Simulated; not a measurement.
# What PBE and CCSD(T) cost for Au3F2

Au3F2 has 5 atoms, and is taken here as neutral and with spin multiplicity 2. A run at the CCSD(T)/def2-SVP level (124 basis functions) took 6.3 min, on 4 threads of an Arm Neoverse V1, building on an earlier run.

Neighbour distances: Au–Au 2.59 to 2.64 Å, Au–F 1.97 Å. Single points, run with an electronic-structure code. Settings: unrestricted; no search from other starts; core potential; started from an earlier run. Each one ran with 4 threads of an Arm Neoverse V1.

| Method | Basis | Energy (hartree) | Correlation energy (hartree) | Dipole (D) | Wall time | Notes |
| --- | --- | --- | --- | --- | --- | --- |
| PBE-D4 | def2-TZVP (182 functions) | −606.93362 | – | 7.62 | 5.5 s | also forces |
| r²SCAN-D4 | def2-TZVP (182 functions) | −607.07979 | – | – | 11 s |  |
| HF | def2-TZVP (182 functions) | −603.28513 | – | – | 13 s |  |
| PBE0-D4 | def2-TZVP (182 functions) | −606.76367 | – | – | 9.0 s |  |
| ωB97M-V | def2-TZVP (182 functions) | −606.64583 | – | – | 35 s |  |
| ωB97X-V | def2-TZVP (182 functions) | −606.77591 | – | – | 28 s |  |
| MP2 | def2-TZVP (182 functions) | −605.08838 | −1.80325 | – | 7.0 s | 2 frozen orbitals |
| CCSD(T) | def2-SVP (124 functions) | −604.43414 | −1.43262 | – | 6.3 min | 2 frozen orbitals |

No ratio to PBE-D4/def2-TZVP is drawn for the higher levels, since the runs differ in settings.

The CCSD(T)/def2-SVP run was launched with `dft run in.yaml --threads 4 --pin off --events-out ev --progress --plain --max-ram 4787MiB`.

Each time is the wall time of a single run on a host shared with other jobs, which makes it rough. The program was a development build of December 2026, and later builds may differ in speed. Results belong to these settings; their convergence is not shown here.
